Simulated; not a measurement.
# Au4Si2 at 7 levels of theory: results, times and hardware

Au4Si2 has 6 atoms, and is taken here with a charge of −1 and with spin multiplicity 2. A run at the RPA@PBE/def2-TZVPD level (258 basis functions) needed 44 s, on 4 threads of an Arm Neoverse V1, building on an earlier run.

Neighbour distances: Au–Au 2.55 to 2.79 Å, Au–Si 2.28 Å, Si–Si 2.16 Å. Single points, run with an electronic-structure code. Settings: def2-TZVPD (258 functions); unrestricted; no search from other starts; core potential; started from an earlier run. Each run used 4 threads of an Arm Neoverse V1.

| Method | Energy (hartree) | Correlation energy (hartree) | Wall time | Notes |
| --- | --- | --- | --- | --- |
| PBE-D4 | −1122.00674 | – | 56 s | also forces |
| r²SCAN-D4 | −1122.29562 | – | 75 s |  |
| HF | −1117.11918 | – | 20 s |  |
| PBE0-D4 | −1121.84325 | – | 96 s |  |
| r²SCAN0-D4 | −1122.02458 | – | 2.5 min |  |
| MP2 | −1119.13361 | −2.01443 | 30 s | 10 frozen orbitals |
| RPA@PBE | −1119.62739 | −2.63962 | 44 s | 10 frozen orbitals |

No ratio to PBE-D4 is drawn for the higher levels, since the runs differ in settings. ⟨S²⟩ of the unrestricted determinant reaches 1.12, against 0.75 for a pure spin state.

The RPA@PBE run was launched with `dft run in.yaml --threads 4 --pin off --events-out ev --progress --plain --max-ram 4787MiB`.

Times are wall-clock times, each measured once on a shared host, where other jobs can slow it. The program was a development build of December 2026, and later builds may differ in speed. The results hold for the settings shown, and need not be converged.
